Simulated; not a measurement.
What LDA and CCSD(T) cost for C4H9F3OSn

C4H9F3OSn (SMILES CC(C)(C)[O][Sn]([F])([F])[F]) has 18 atoms, and is taken here as neutral and with spin multiplicity 1. A run at the CCSD(T)/def2-TZVPP level (424 basis functions) took 60 s, on one NVIDIA H100 GPU and 4 threads of an AMD EPYC 7R13 (Zen 3). Every run below took under five minutes.

Neighbour distances include: Sn–F 1.88 to 1.89 Å, Sn–O 1.92 Å, C–O 1.44 Å, C–C 1.52 Å. Single points, computed with an electronic-structure code. Settings: core potential. Each one ran with one NVIDIA H100 GPU and 4 threads of an AMD EPYC 7R13 (Zen 3).

Method      Basis                       Energy (hartree)  Correlation energy (hartree)  HOMO–LUMO gap (eV)  Dipole (D)  Wall time  Notes
LDA         def2-TZVPP (424 functions)  −742.98683        –                             3.53                –           3.0 s
revPBE-D4   def2-TZVPP (424 functions)  −747.15398        –                             3.80                –           4.1 s
B97M-V      def2-TZVPP (424 functions)  −747.12985        –                             4.38                –           3.7 s
r²SCAN-D4   def2-TZVPP (424 functions)  −747.08021        –                             4.29                3.98        3.6 s      also forces
HSE06-D4    def2-TZVPP (424 functions)  −746.67420        –                             5.52                –           3.4 s
PBE0-D4     def2-TZVPP (424 functions)  −746.70185        –                             6.30                –           2.7 s
r²SCAN0-D4  def2-TZVPP (424 functions)  −746.98065        –                             6.67                –           4.3 s
PBE-QIDH    def2-TZVPP (424 functions)  −746.43319        –                             –                   –           4.3 s      12 frozen orbitals
MP2         def2-QZVPP (808 functions)  −745.97138        −2.35973                      –                   –           11 s       12 frozen orbitals
RPA@PBE     def2-TZVPP (424 functions)  −746.53368        −3.08178                      –                   –           4.6 s      12 frozen orbitals
CCSD(T)     def2-TZVPP (424 functions)  −745.68914        −2.10799                      –                   –           60 s       12 frozen orbitals

No ratio to LDA/def2-TZVPP is drawn for the higher levels, because of different settings or a GPU on a shared host.

The CCSD(T)/def2-TZVPP run was launched with:
    dft run in.yaml --threads 4 --pin off --events-out ev --progress --plain --max-ram 46080MiB --backend cuda --devices 0, --max-vram 37GiB

Times are wall-clock times, each measured once on a host shared with other jobs, which makes it rough. Other jobs may have used the GPU too. The times of the program are those of a development build of December 2026. Unless noted, its times include a search for a lower state from other starts. Results belong to these settings; their convergence is not shown here.
